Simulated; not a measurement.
# CH3BrCuGa: results and run times by method

CH3BrCuGa has 7 atoms, and is taken here as neutral and with spin multiplicity 1. A run at the r²SCAN-D4/def2-SVP level (124 basis functions) took 3.6 s, on 2 threads of an Arm Neoverse V1.

Neighbour distances include: Ga–Br 2.66 Å, Cu–Ga 2.40 Å, C–Br 2.03 Å, Ga–C 2.15 Å. Single points, run with an electronic-structure code. Each one ran with 2 threads of an Arm Neoverse V1.
- r²SCAN-D4 (def2-SVP, 124 functions; no search from other starts): 3.6 s; energy −6178.53670 hartree
- HF (STO-3G, 62 functions): 7.2 s; energy −6104.97204 hartree

No cost ratio is given, since the runs differ in settings.

The r²SCAN-D4/def2-SVP run was launched with `dft run input.yaml --threads 2 --pin off --max-ram 4350MiB --events-out events.jsonl --progress --plain --runs-dir runs`.

Times are wall-clock times, each measured once on a host shared with other jobs, which makes it rough. The program was a development build of December 2026, and later builds may differ in speed. Unless noted, its times include a search for a lower state from other starts. Results belong to these settings; their convergence is not shown here.
